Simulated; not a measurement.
How long does CCSD(T) take for C2H6BFO?

C2H6BFO (SMILES CB(F)CO) has 11 atoms, and is taken here as neutral and with spin multiplicity 1. A run at the CCSD(T)/def2-TZVPP level (239 basis functions) took 1.8 min, on 4 threads of an Arm Neoverse V2.

Neighbour distances include: B–F 1.33 Å, C–O 1.41 Å, B–C 1.56 to 1.57 Å, O–H 0.96 Å. Single points, computed with an electronic-structure code. Hardware for each run: 4 threads of an Arm Neoverse V2.

Method     Basis                       Energy (hartree)  Correlation energy (hartree)  HOMO–LUMO gap (eV)  Dipole (D)  Wall time  Notes
LDA        def2-TZVPP (239 functions)  −277.70512        –                             5.20                –           0.85 s
revPBE-D4  def2-TZVPP (239 functions)  −279.84352        –                             5.38                –           1.4 s
B97M-V     def2-TZVPP (239 functions)  −279.87142        –                             6.28                –           6.5 s
r²SCAN-D4  def2-TZVPP (239 functions)  −279.77270        –                             6.11                2.69        3.0 s      also forces
HSE06-D4   def2-TZVPP (239 functions)  −279.59767        –                             7.28                –           1.9 s
PBE0-D4    def2-TZVPP (239 functions)  −279.61223        –                             8.08                –           1.8 s
ωB97X-V    def2-TZVPP (239 functions)  −279.82967        –                             12.89               –           5.0 s
B2PLYP     def2-TZVPP (239 functions)  −279.71443        –                             –                   –           3.4 s      5 frozen orbitals
MP2        def2-QZVPP (465 functions)  −279.41411        −1.00563                      –                   –           14 s       5 frozen orbitals
RPA@PBE    def2-TZVPP (239 functions)  −279.83589        −1.49226                      –                   –           4.1 s      5 frozen orbitals
CCSD(T)    def2-TZVPP (239 functions)  −279.39598        −1.00046                      –                   –           1.8 min    5 frozen orbitals

With matching settings and hardware, B2PLYP/def2-TZVPP took about 2.4 times as long as revPBE-D4/def2-TZVPP, RPA@PBE/def2-TZVPP about 2.9 times and CCSD(T)/def2-TZVPP about 75 times. No ratio to revPBE-D4/def2-TZVPP is drawn for r²SCAN-D4/def2-TZVPP or MP2/def2-QZVPP, since the runs differ in settings.

The CCSD(T)/def2-TZVPP run was launched with:
    dft run in.yaml --threads 4 --pin off --events-out ev --progress --plain --max-ram 10444MiB

Each time is the wall time of a single run on a shared host, where other jobs can slow it. The times of the program are those of a development build of December 2026. Unless noted, its times include a search for a lower state from other starts. Results belong to these settings; their convergence is not shown here.
